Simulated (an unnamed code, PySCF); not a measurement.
# Timings for C4H9BClN: r²SCAN, CCSD(T) and more

C4H9BClN (SMILES C=CCNB(C)Cl) has 16 atoms, and is taken here as neutral and with spin multiplicity 1. A run at the CCSD(T)/def2-SVP level (147 basis functions) took 34 s in the unnamed code, on 4 threads of an Arm Neoverse V1.

Neighbour distances include: B–Cl 1.80 Å, C–N 1.46 Å, C–C 1.34 to 1.50 Å, B–N 1.40 Å. Single points, run with the unnamed code. Hardware for each run: 4 threads of an Arm Neoverse V1.
- MP2 (def2-TZVPP, 354 functions; 11 frozen orbitals): 10 s; energy −696.69312 hartree, correlation energy −1.16983 hartree
- CCSD(T) (def2-SVP, 147 functions; 11 frozen orbitals): 34 s; energy −696.15250 hartree, correlation energy −1.04320 hartree

No cost ratio is given, since the runs differ in settings.

Another geometry was used too. Neighbour distances include: B–Cl 1.74 Å, C–N 1.45 Å, C–C 1.32 to 1.50 Å, B–N 1.38 Å. NMR calculation with field gradients and fields on a grid, computed with PySCF 2.14.0 (with in-house routines). Settings: pcSseg-1 (171 functions); density fitting; PBE0. Result: mean C shielding 106.6 ppm, mean H shielding 28.24 ppm, HOMO–LUMO gap 7.90 eV.

Neighbour distances include: B–Cl 1.74 Å, C–N 1.45 Å, C–C 1.32 to 1.50 Å, B–N 1.38 Å. Single point, run with the unnamed code. Settings: def2-SVP (147 functions); no search from other starts. r²SCAN-D4 took 1.9 s on 4 threads of an Arm Neoverse V1. Result: energy −697.22479 hartree.

The CCSD(T)/def2-SVP run was launched with `dft run input.yaml --threads 4 --pin off --max-ram 7830MiB --events-out events.jsonl --progress --plain --runs-dir runs`.

Times are wall-clock times, each measured once on a shared host, where other jobs can slow it. The unnamed code was a development build of December 2026, and later builds may differ in speed. Unless noted, its times include a search for a lower state from other starts. The results hold for the settings shown, and need not be converged.
